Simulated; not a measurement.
# What PBE and r²SCAN cost for YbSi2

The system is a slab of composition YbSi2. A run at the r²SCAN level (3 atoms, 12×12×1 k mesh) finished in 37 s, on 2 threads of an Intel Xeon Platinum 8488C (Sapphire Rapids). Every run below took under five minutes.

Cell: 3 atoms, edges of 3.781, 3.781 and 30.000 Å, angles of 90°, 90° and 120°. Single points with forces, stress, bands on a path, populations and fields on a grid, run with an electronic-structure code. Settings: a 12×12×1 k mesh; no spin polarisation.
- PBE-D3(BJ) (plane waves to 420 eV with PAW; also DOS and Bader charges): 60 s on 2 threads of an Arm Neoverse V1; gap 0.39 eV, largest force 0.000 eV/Å
- r²SCAN (plane waves to 500 eV with PAW): 37 s on 2 threads of an Intel Xeon Platinum 8488C (Sapphire Rapids); gap 0.40 eV, largest force 0.177 eV/Å

No cost ratio is given, since the runs differ in hardware and settings.

The r²SCAN run was launched with `dft run input.yaml --threads 2 --pin off --max-ram 5632MiB --backend cpu --events-out ev --progress --plain --runs-dir out`.

Times are wall-clock times, each measured once on a host shared with other jobs, which makes it rough. The times of the program are those of a development build of December 2026. Gaps lie between the cell's highest filled and lowest empty level on the k mesh. The results hold for the settings shown, and need not be converged.
